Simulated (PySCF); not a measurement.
# C3H5ClFO2 at 2 levels of theory: results, times and hardware

C3H5ClFO2 (SMILES [O-]C(O)(F)CCCl) has 12 atoms, and is taken here with a charge of −1 and with spin multiplicity 1. A run at the ωB97X-D3(BJ)/ma-def2-TZVP level (281 basis functions) needed 18 s in PySCF, on 1 thread of an Arm Neoverse V1. Every run below took under a minute.

Neighbour distances include: C–Cl 1.82 Å, C–F 1.55 Å, C–O 1.26 to 1.42 Å, C–C 1.50 to 1.55 Å. Single points, computed with PySCF 2.14.0 (with in-house routines). Settings: density fitting. Hardware for each run: 1 thread of an Arm Neoverse V1.
- M06-L (aug-cc-pVDZ, 210 functions; continuum solvent, cyclohexane): 9.3 s; energy −827.94189 hartree, HOMO–LUMO gap 4.40 eV
- ωB97X-D3(BJ) (ma-def2-TZVP, 281 functions): 18 s; energy −828.15869 hartree, HOMO–LUMO gap 8.73 eV

No ratio is drawn from the two times, since the runs differ in settings.

Each time is the wall time of a single run on a shared host, where other jobs can slow it. The results hold for the settings shown, and need not be converged.
